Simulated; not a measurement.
# The cost of calculations on Sn3H5

Sn3H5 has 8 atoms, and is taken here with a charge of +1 and with spin multiplicity 3, which need not be its ground state. A run at the PBE0-D4/def2-TZVP level (180 basis functions) finished in 7.5 s, on 4 threads of an Arm Neoverse V1. Every run below took under ten seconds.

Neighbour distances: Sn–Sn 2.92 to 3.44 Å, Sn–H 1.74 to 1.98 Å. Single points, run with an electronic-structure code. Settings: def2-TZVP (180 functions); unrestricted; no search from other starts; core potential. Each run used 4 threads of an Arm Neoverse V1.
- PBE-D4 (started from an earlier run): 3.6 s; energy −645.58488 hartree
- r²SCAN-D4 (started from an earlier run): 9.5 s; energy −645.83154 hartree
- PBE0-D4: 7.5 s; energy −645.60870 hartree

No ratio to PBE-D4 is drawn for r²SCAN-D4 or PBE0-D4, because of different settings or a start from an earlier run.

The PBE0-D4 run was launched with `dft run in.yaml --threads 4 --pin off --events-out ev --progress --plain --max-ram 4787MiB`.

Times are wall-clock times, each measured once on a host shared with other jobs, which makes it rough. The program was a development build of December 2026, and later builds may differ in speed. The results hold for the settings shown, and need not be converged.
